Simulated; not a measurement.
# How long does PBE0 take for Be2Te3?

Be2Te3 has 5 atoms, and is taken here with a charge of +1 and with spin multiplicity 2. A run at the PBE0-D4/def2-TZVP level (188 basis functions) finished in 6.5 s, on 4 threads of an Arm Neoverse V2. Every run below took under a minute.

Neighbour distances: Te–Te 2.81 Å, Be–Te 2.25 Å. Single points, computed with an electronic-structure code. Settings: def2-TZVP (188 functions); unrestricted; no search from other starts; core potential. Hardware for each run: 4 threads of an Arm Neoverse V2.

| Method | Energy (hartree) | Wall time | Notes |
| --- | --- | --- | --- |
| PBE-D4 | −833.38264 | 7.5 s | started from an earlier run |
| r²SCAN-D4 | −833.74885 | 10 s | started from an earlier run |
| PBE0-D4 | −833.44093 | 6.5 s |  |

No ratio to PBE-D4 is drawn for r²SCAN-D4 or PBE0-D4, because of different settings or a start from an earlier run.

The PBE0-D4 run was launched with `dft run in.yaml --threads 4 --pin off --events-out ev --progress --plain --max-ram 4787MiB`.

Each time is the wall time of a single run on a host shared with other jobs, which makes it rough. The times of the program are those of a development build of December 2026. Results belong to these settings; their convergence is not shown here.
